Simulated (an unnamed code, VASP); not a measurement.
# What r²SCAN cost for RuS2

The system is a crystal of composition RuS2. A relaxation of cell and atoms at the r²SCAN+rVV10 level (3 atoms, 8×8×8 k mesh) finished in 5.4 min in VASP, with 1 MPI rank on an Intel Xeon.

Starting cell: 3 atoms, space group Fm-3m, edges of 4.001 Å, angles of 60°, 15.10 Å³ per atom. Relaxation of cell and atoms, run with VASP 6.6.1. Settings: plane waves to 550 eV with PAW (Ru_pv, S); an 8×8×8 k mesh; no spin polarisation. r²SCAN+rVV10 took 5.4 min with 1 MPI rank on an Intel Xeon. Result: relaxed volume 15.50 Å³/atom, no gap.

The time of r²SCAN+rVV10 includes a first relaxation with PBE, which took 32 s.

Starting cell: 6 atoms, space group P1, edges of 3.948, 7.934 and 4.009 Å, angles of 60.7°, 60° and 61.7°, 15.06 Å³ per atom. Relaxation of cell and atoms, computed with the unnamed code. Further output: fields on a grid. Settings: plane waves to 420 eV with PAW; a 6×6×6 k mesh; no spin polarisation; PBEsol. Result: relaxed volume 15.11 Å³/atom, no gap.

Each step of the r²SCAN+rVV10 run was launched with `mpirun -np 1 vasp_std > vasp.out`.

Each time is the wall time of a single run on a host shared with other jobs, which makes it rough. Results belong to these settings; their convergence is not shown here.
